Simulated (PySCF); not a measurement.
# The cost of calculations on B8N8H10

B8N8H10 has 26 atoms, and is taken here as neutral and with spin multiplicity 1. An NMR calculation at the WP04/6-311G* level (318 basis functions) finished in 79 s in PySCF, on 1 thread of an Arm Neoverse N1.

Neighbour distances: B–N 1.41 to 1.45 Å, N–H 1.01 Å, B–H 1.17 Å. NMR calculations, run with PySCF 2.14.0 (with in-house routines). Settings: density fitting. Each one ran with 1 thread of an Arm Neoverse N1.
- BP86 (pcSseg-0, 164 functions): 16 s; mean H shielding 27.49 ppm, HOMO–LUMO gap 5.15 eV
- KT3 (pcSseg-1, 322 functions): 44 s; mean H shielding 26.84 ppm, HOMO–LUMO gap 5.18 eV
- WP04 (6-311G*, 318 functions): 79 s; mean H shielding 28.23 ppm, HOMO–LUMO gap 6.46 eV

No ratio to BP86/pcSseg-0 is drawn for WP04/6-311G*, since the runs differ in settings.

Times are wall-clock times, each measured once on a host shared with other jobs, which makes it rough. The results hold for the settings shown, and need not be converged.
